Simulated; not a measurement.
Timings for C4H7K: HF and r²SCAN

C4H7K has 12 atoms, and is taken here as neutral and with spin multiplicity 1. A run at the r²SCAN-D4/def2-SVP level (115 basis functions) finished in 2.5 s, on 2 threads of an Arm Neoverse V2. Every run below took under ten seconds.

Neighbour distances: K–C 2.79 to 3.30 Å, C–C 1.34 to 1.52 Å, C–H 1.08 to 1.10 Å. Single points, computed with an electronic-structure code. Each run used 2 threads of an Arm Neoverse V2.

Method     Basis                     Energy (hartree)  Wall time  Notes
r²SCAN-D4  def2-SVP (115 functions)  −756.17960        2.5 s      no search from other starts
HF         STO-3G (40 functions)     −746.68421        0.18 s

No ratio is drawn from the two times, since the runs differ in settings.

The r²SCAN-D4/def2-SVP run was launched with:
    dft run input.yaml --threads 2 --pin off --max-ram 4350MiB --events-out events.jsonl --progress --plain --runs-dir runs

Times are wall-clock times, each measured once on a shared host, where other jobs can slow it. The times of the program are those of a development build of December 2026. Unless noted, its times include a search for a lower state from other starts. The results hold for the settings shown, and need not be converged.
